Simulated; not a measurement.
# What PBE and CCSD(T) cost for CH2BS

CH2BS has 5 atoms, and is taken here as neutral and with spin multiplicity 2. A run at the CCSD(T)/def2-TZVPP level (132 basis functions) finished in 14 s, on 2 threads of an Intel Xeon Platinum 8259CL (Cascade Lake). Every run below took under a minute.

Neighbour distances: C–S 1.54 Å, B–C 1.45 Å, B–H 1.19 Å. Single points, run with an electronic-structure code. Settings: def2-TZVPP (132 functions); unrestricted. Each one ran with 2 threads of an Intel Xeon Platinum 8259CL (Cascade Lake).

| Method | Energy (hartree) | Correlation energy (hartree) | Wall time | Notes |
| --- | --- | --- | --- | --- |
| PBE-D4 | −462.06153 | – | 1.9 s |  |
| r²SCAN-D4 | −462.25561 | – | 3.4 s |  |
| B3LYP-D4 | −462.35306 | – | 2.8 s |  |
| PBE0-D4 | −462.09635 | – | 2.7 s |  |
| ωB97M-V | −462.26570 | – | 7.0 s |  |
| CCSD(T) | −461.68545 | −0.46089 | 14 s | 7 frozen orbitals |

No ratio to PBE-D4 is drawn for the higher levels, because of different settings or searches for a lower state.

The CCSD(T) run was launched with `dft run in.yaml --threads 2 --pin off --events-out ev --progress --plain --max-ram 4352MiB`.

Times are wall-clock times, each measured once on a host shared with other jobs, which makes it rough. The program was a development build of December 2026, and later builds may differ in speed. Unless noted, its times include a search for a lower state from other starts. The results hold for the settings shown, and need not be converged.
